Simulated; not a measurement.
# The cost of calculations on Ti2Cl

Ti2Cl has 3 atoms, and is taken here with a charge of −1 and with spin multiplicity 3, which need not be its ground state. A run at the PBE0-D4/def2-TZVPD level (142 basis functions) took 45 s, on 4 threads of an Arm Neoverse V1.

Neighbour distances: Ti–Ti 2.72 Å, Ti–Cl 2.25 Å. Single points, computed with an electronic-structure code. Settings: def2-TZVPD (142 functions); unrestricted; no search from other starts. Each one ran with 4 threads of an Arm Neoverse V1.

| Method | Energy (hartree) | Wall time | Notes |
| --- | --- | --- | --- |
| PBE-D4 | −2158.46866 | 10 s | started from an earlier run |
| r²SCAN-D4 | −2159.00066 | 22 s | started from an earlier run |
| PBE0-D4 | −2158.52889 | 45 s |  |

No ratio to PBE-D4 is drawn for r²SCAN-D4 or PBE0-D4, because of different settings or a start from an earlier run. The highest filled level lies above zero in at least one run, where the extra charge is then held only by the finite basis. ⟨S²⟩ of the unrestricted determinant reaches 4.06, against 2.00 for a pure spin state.

The PBE0-D4 run was launched with `dft run in.yaml --threads 4 --pin off --events-out ev --progress --plain --max-ram 3916MiB`.

Each time is the wall time of a single run on a host shared with other jobs, which makes it rough. The times of the program are those of a development build of December 2026. Results belong to these settings; their convergence is not shown here.
